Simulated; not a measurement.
# The cost of calculations on AlSn2H4O

AlSn2H4O has 8 atoms, and is taken here with a charge of +1 and with spin multiplicity 1. A run at the CCSD(T)/def2-SVP level (104 basis functions) needed 20 s, on 2 threads of an Arm Neoverse V1. Every run below took under a minute.

Neighbour distances include: Sn–Sn 2.95 Å, Al–Sn 2.88 to 3.01 Å, Sn–O 2.28 Å, Al–O 1.78 Å. Single points, run with an electronic-structure code. Settings: core potential. Hardware for each run: 2 threads of an Arm Neoverse V1.
- PBE0 (def2-TZVPD, 231 functions; also forces): 15 s; energy −748.33228 hartree, HOMO–LUMO gap 2.69 eV
- MP2 (def2-TZVPP, 229 functions; 14 frozen orbitals): 14 s; energy −746.62288 hartree, correlation energy −0.94479 hartree
- CCSD(T) (def2-SVP, 104 functions; 14 frozen orbitals): 20 s; energy −745.99097 hartree, correlation energy −0.50936 hartree

No ratio to PBE0/def2-TZVPD is drawn for MP2/def2-TZVPP or CCSD(T)/def2-SVP, since the runs differ in settings.

The CCSD(T)/def2-SVP run was launched with `dft run input.yaml --threads 2 --pin off --max-ram 4350MiB --events-out events.jsonl --progress --plain --runs-dir runs`.

Times are wall-clock times, each measured once on a host shared with other jobs, which makes it rough. The program was a development build of December 2026, and later builds may differ in speed. Unless noted, its times include a search for a lower state from other starts. Results belong to these settings; their convergence is not shown here.
